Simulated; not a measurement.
# How long does PBE0 take for C3H5NS?

C3H5NS (SMILES CC(N)=C=S) has 10 atoms, and is taken here as neutral and with spin multiplicity 1. A geometry optimisation at the PBE0-D4/def2-mTZVP level (113 basis functions) took 25 s, on 2 threads of an Intel Xeon Platinum 8488C (Sapphire Rapids). Every run below took under a minute.

Neighbour distances at the start include: C–S 1.80 Å, C–N 1.35 Å, C–C 1.31 to 1.48 Å, N–H 1.05 Å. Geometry optimisations, run with an electronic-structure code.
- HF (def2-SVP, 99 functions): 25 s on 1 thread of an Arm Neoverse V1; energy −568.18154 hartree, dipole 2.62 D
- PBE0-D4 (def2-mTZVP, 113 functions): 25 s on 2 threads of an Intel Xeon Platinum 8488C (Sapphire Rapids); energy −569.93188 hartree, dipole 2.25 D

No cost ratio is given, since the runs differ in hardware and settings.

The PBE0-D4/def2-mTZVP run was launched with `dft run input.yaml --threads 2 --pin off --max-ram 3072MiB --backend cpu --events-out ev --progress --plain --runs-dir out`.

Each time is the wall time of a single run on a shared host, where other jobs can slow it. The program was a development build of December 2026, and later builds may differ in speed. Unless noted, its times include a search for a lower state from other starts. Results belong to these settings; their convergence is not shown here.
